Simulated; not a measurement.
# What HF and r²SCAN cost for CH4BFIn

CH4BFIn has 8 atoms, and is taken here with a charge of +1 and with spin multiplicity 1. A run at the r²SCAN-D4/def2-SVP level (88 basis functions) took 1.2 s, on 1 thread of an Intel Xeon 6975P-C (Granite Rapids). Every run below took under ten seconds.

Neighbour distances: B–F 1.37 Å, B–C 1.55 Å, C–H 1.09 to 1.10 Å, B–H 1.17 Å. No bond of normal length joins CH4BF and In, which come within 2.55 Å. Single points, computed with an electronic-structure code. Each run used 1 thread of an Intel Xeon 6975P-C (Granite Rapids).

| Method | Basis | Energy (hartree) | HOMO–LUMO gap (eV) | Wall time | Notes |
| --- | --- | --- | --- | --- | --- |
| r²SCAN-D4 | def2-SVP (88 functions) | −355.03349 | 4.72 | 1.2 s | no search from other starts; core potential |
| HF | STO-3G (46 functions) | −5844.94933 | – | 0.44 s |  |

No cost ratio is given, since the runs differ in settings.

The r²SCAN-D4/def2-SVP run was launched with `dft run input.yaml --threads 1 --pin off --max-ram 2610MiB --events-out events.jsonl --progress --plain --runs-dir runs`.

Each time is the wall time of a single run on a host shared with other jobs, which makes it rough. The times of the program are those of a development build of December 2026. Unless noted, its times include a search for a lower state from other starts. Results belong to these settings; their convergence is not shown here.
